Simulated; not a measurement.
# The cost of calculations on GaSi2H3Cl

GaSi2H3Cl (SMILES [SiH3][Si](Cl)[Ga]) has 7 atoms, and is taken here as neutral and with spin multiplicity 2. A run at the CCSD(T)/def2-SVP level (101 basis functions) took 28 s, on 2 threads of an Intel Xeon Platinum 8259CL (Cascade Lake).

Neighbour distances: Ga–Si 2.60 Å, Si–Cl 2.26 Å, Si–Si 2.38 Å, Si–H 1.49 to 1.50 Å. Single points, run with an electronic-structure code. Settings: unrestricted. Hardware for each run: 2 threads of an Intel Xeon Platinum 8259CL (Cascade Lake).

| Method | Basis | Energy (hartree) | Correlation energy (hartree) | Dipole (D) | Wall time | Notes |
| --- | --- | --- | --- | --- | --- | --- |
| PBE0 | def2-TZVPD (213 functions) | −2965.23383 | – | 2.61 | 23 s | also forces |
| MP2 | def2-TZVPP (216 functions) | −2963.01335 | −0.60988 | – | 20 s | 24 frozen orbitals |
| CCSD(T) | def2-SVP (101 functions) | −2962.35552 | −0.56221 | – | 28 s | 24 frozen orbitals |

No ratio to PBE0/def2-TZVPD is drawn for MP2/def2-TZVPP or CCSD(T)/def2-SVP, since the runs differ in settings.

The CCSD(T)/def2-SVP run was launched with `dft run input.yaml --threads 2 --pin off --max-ram 4350MiB --events-out events.jsonl --progress --plain --runs-dir runs`.

Times are wall-clock times, each measured once on a host shared with other jobs, which makes it rough. The times of the program are those of a development build of December 2026. Unless noted, its times include a search for a lower state from other starts. The results hold for the settings shown, and need not be converged.
